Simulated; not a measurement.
# What HF and r²SCAN cost for CH4CaGeSi

CH4CaGeSi has 8 atoms, and is taken here as neutral and with spin multiplicity 1. A run at the r²SCAN-D4/def2-SVP level (108 basis functions) needed 3.6 s, on 2 threads of an Arm Neoverse V1. Every run below took under ten seconds.

Neighbour distances include: Ca–Ge 2.61 Å, Ge–Si 2.23 Å, Ca–Si 3.20 Å, Si–C 1.94 Å. Single points, run with an electronic-structure code. Hardware for each run: 2 threads of an Arm Neoverse V1.

| Method | Basis | Energy (hartree) | Wall time | Notes |
| --- | --- | --- | --- | --- |
| r²SCAN-D4 | def2-SVP (108 functions) | −3083.99767 | 3.6 s | no search from other starts |
| HF | STO-3G (49 functions) | −3046.94303 | 0.46 s |  |

No cost ratio is given, since the runs differ in settings.

The r²SCAN-D4/def2-SVP run was launched with `dft run input.yaml --threads 2 --pin off --max-ram 4350MiB --events-out events.jsonl --progress --plain --runs-dir runs`.

Each time is the wall time of a single run on a host shared with other jobs, which makes it rough. The times of the program are those of a development build of December 2026. Unless noted, its times include a search for a lower state from other starts. The results hold for the settings shown, and need not be converged.
